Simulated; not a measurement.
CH3BClNO at 11 levels of theory: results, times and hardware

CH3BClNO has 8 atoms, and is taken here as neutral and with spin multiplicity 1. A run at the CCSD(T)/def2-TZVPP level (208 basis functions) finished in 2.3 min, on 2 threads of an Arm Neoverse V1.

Neighbour distances include: B–Cl 1.74 Å, C–O 1.44 Å, B–O 1.39 Å, C–N 1.45 Å. Single points, computed with an electronic-structure code. Hardware for each run: 2 threads of an Arm Neoverse V1.

Method      Basis                       Energy (hartree)  Correlation energy (hartree)  HOMO–LUMO gap (eV)  Dipole (D)  Wall time  Notes
BLYP-D4     def2-TZVPP (208 functions)  −655.07013        –                             6.52                –           2.6 s
revPBE-D4   def2-TZVPP (208 functions)  −654.99366        –                             6.56                –           2.4 s
B97M-V      def2-TZVPP (208 functions)  −654.98080        –                             7.30                –           13 s
r²SCAN-D4   def2-TZVPP (208 functions)  −654.98409        –                             7.19                3.08        6.5 s      also forces
HSE06-D4    def2-TZVPP (208 functions)  −654.73302        –                             8.13                –           3.9 s
PBE0-D4     def2-TZVPP (208 functions)  −654.75082        –                             8.89                –           4.2 s
r²SCANh-D4  def2-TZVPP (208 functions)  −654.97296        –                             8.07                –           7.5 s
PBE-QIDH    def2-TZVPP (208 functions)  −654.63417        –                             –                   –           9.0 s      9 frozen orbitals
MP2         def2-QZVPP (388 functions)  −654.26736        −0.95259                      –                   –           39 s       9 frozen orbitals
RPA@PBE     def2-TZVPP (208 functions)  −654.63522        −1.39688                      –                   –           6.5 s      9 frozen orbitals
CCSD(T)     def2-TZVPP (208 functions)  −654.24449        −0.95133                      –                   –           2.3 min    9 frozen orbitals

At the same numerical settings on the same kind of machine, PBE-QIDH/def2-TZVPP took about 3.5 times as long as BLYP-D4/def2-TZVPP, RPA@PBE/def2-TZVPP about 2.5 times and CCSD(T)/def2-TZVPP about 53 times. No ratio to BLYP-D4/def2-TZVPP is drawn for r²SCAN-D4/def2-TZVPP or MP2/def2-QZVPP, since the runs differ in settings.

The CCSD(T)/def2-TZVPP run was launched with:
    dft run in.yaml --threads 2 --pin off --events-out ev --progress --plain --max-ram 4352MiB

Times are wall-clock times, each measured once on a shared host, where other jobs can slow it. The times of the program are those of a development build of December 2026. Unless noted, its times include a search for a lower state from other starts. The results hold for the settings shown, and need not be converged.
